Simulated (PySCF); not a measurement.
# How long does CCSD(T) take for PNH3?

PNH3 has 5 atoms, and is taken here with a charge of −1 and with spin multiplicity 1. A run at the CCSD(T)/ma-def2-TZVP level (94 basis functions) took 13 s in PySCF, on 1 thread of an Arm Neoverse V2. Every run below took under a minute.

Neighbour distances: P–N 1.54 Å, P–H 1.48 Å. Single points, computed with PySCF 2.14.0 (with in-house routines). Settings: ma-def2-TZVP (94 functions). Each one ran with 1 thread of an Arm Neoverse V2.

| Method | Energy (hartree) | Correlation energy (hartree) | HOMO–LUMO gap (eV) | Wall time | Notes |
| --- | --- | --- | --- | --- | --- |
| HF | −396.86283 | – | 7.47 | 0.24 s | density fitting |
| ωB97X-D3(BJ) | −397.91152 | – | 7.04 | 0.93 s | density fitting |
| MP2 | −397.26054 | −0.39768 | – | 1.1 s | 6 frozen orbitals |
| CCSD(T) | −397.29691 | −0.43405 | – | 13 s | 6 frozen orbitals |

No ratio to HF is drawn for ωB97X-D3(BJ), MP2 or CCSD(T), because of different settings or a very short run. MP2 gives 92 % of the correlation energy of CCSD(T).

Each time is the wall time of a single run on a host shared with other jobs, which makes it rough. Results belong to these settings; their convergence is not shown here.
